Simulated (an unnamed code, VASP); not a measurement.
Timings for WC: PBE, B3LYP and more

The system is a crystal of composition WC. A run at the B3LYP level (2 atoms, 5×5×3 k mesh) took 17 s in the unnamed code, on one NVIDIA H100 GPU and 2 threads of an AMD EPYC 7R13 (Zen 3).

Cell: 2 atoms, space group Cmmm, edges of 2.679, 2.679 and 4.309 Å, angles of 90°, 90° and 104.5°, 14.97 Å³ per atom. Single points with forces and stress, run with the unnamed code. Settings: no spin polarisation.

Method   Basis        k mesh   Gap (eV)  Pressure (GPa)  Wall time  Hardware                                            Notes
PBE      PAW, 420 eV  10×10×6  none      −32.3           2.2 s      1 thread, Intel Xeon at 2.3 GHz                     also fields on a grid
r²SCAN   PAW, 500 eV  10×10×6  none      −35.7           5.4 s      2 threads, Arm Neoverse V2                          also bands on a path and band characters
HF       PAW, 420 eV  5×5×3    none      −40.7           8.3 s      1 × NVIDIA H100 + 2 threads, AMD EPYC 7R13 (Zen 3)  also fields on a grid
B3LYP    PAW, 420 eV  5×5×3    none      −33.1           17 s       1 × NVIDIA H100 + 2 threads, AMD EPYC 7R13 (Zen 3)
PBE0     PAW, 420 eV  5×5×3    none      −41.1           7.2 s      1 × NVIDIA H100 + 2 threads, AMD EPYC 7R13 (Zen 3)
PBEsol0  PAW, 420 eV  5×5×3    none      −44.9           7.2 s      1 × NVIDIA H100 + 2 threads, AMD EPYC 7R13 (Zen 3)  also fields on a grid

No ratio to PBE is drawn for the higher levels, since the runs differ in hardware and settings.

The cell is the same as above. Single points with forces and stress, run with VASP 6.6.1. Settings: plane waves to 520 eV with PAW (C, W_sv); no spin polarisation.

Method  k mesh   Gap (eV)  Pressure (GPa)  Hardware                                         Notes
PBE     10×10×6  none      −31.9           1 MPI rank, AMD EPYC 7R13 (Zen 3)                also fields on a grid
r²SCAN  10×10×6  none      −35.1           1 MPI rank, Intel Xeon 6975P-C (Granite Rapids)  also fields on a grid
HF      5×5×3    none      −42.3           1 MPI rank, AMD EPYC 7R13 (Zen 3)
B3LYP   5×5×3    none      −32.9           1 MPI rank, AMD EPYC 7R13 (Zen 3)

The starting cell is the same as above. Relaxations of cell and atoms, run with the unnamed code. Settings: plane waves to 420 eV with PAW; no spin polarisation.

Method  k mesh   Relaxed volume (Å³/atom)  Gap (eV)  Wall time  Hardware                                            Notes
LDA     10×10×6  11.13                     none      28 s       2 threads, Arm Neoverse V1                          also fields on a grid
HSE06   5×5×3    11.15                     none      3.0 min    1 × NVIDIA H100 + 2 threads, AMD EPYC 7R13 (Zen 3)

No ratio is drawn from the two times, since the runs differ in hardware and settings.

Each step of the B3LYP (VASP) run was launched with:
    mpirun -np 1 vasp_std > vasp.out

Each time is the wall time of a single run on a host shared with other jobs, which makes it rough. Other jobs may have used the GPU too. The unnamed code was a development build of December 2026, and later builds may differ in speed. The 5×5×3 mesh is coarse, and a denser one would cost more. The results hold for the settings shown, and need not be converged.
